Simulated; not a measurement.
# The cost of calculations on Li2Mg

The system is a crystal of composition Li2Mg. A relaxation of cell and atoms at the r²SCAN level (6 atoms, 12×12×8 k mesh) took 3.3 min, on 1 thread of a virtual AMD Turin (Zen 5). Every run below took under five minutes.

Starting cell: 6 atoms, space group Cmcm, edges of 7.603, 7.603 and 4.903 Å, angles of 90°, 90° and 155°, 19.96 Å³ per atom. Relaxations of cell and atoms, run with an electronic-structure code. Settings: a 12×12×8 k mesh; no spin polarisation.

| Method | Basis | Relaxed volume (Å³/atom) | Gap (eV) | Wall time | Hardware | Notes |
| --- | --- | --- | --- | --- | --- | --- |
| PBE | PAW, 420 eV | 20.20 | none | 3.8 min | 1 thread, Arm Neoverse V1 | also fields on a grid |
| r²SCAN | PAW, 500 eV | 20.43 | none | 3.3 min | 1 thread, virtual AMD Turin (Zen 5) |  |

No cost ratio is given, since the runs differ in hardware and settings.

The r²SCAN run was launched with `dft run input.yaml --threads 1 --pin off --max-ram 3072MiB --backend cpu --events-out ev --progress --plain --runs-dir out`.

Each time is the wall time of a single run on a shared host, where other jobs can slow it. The times of the program are those of a development build of December 2026. Results belong to these settings; their convergence is not shown here.
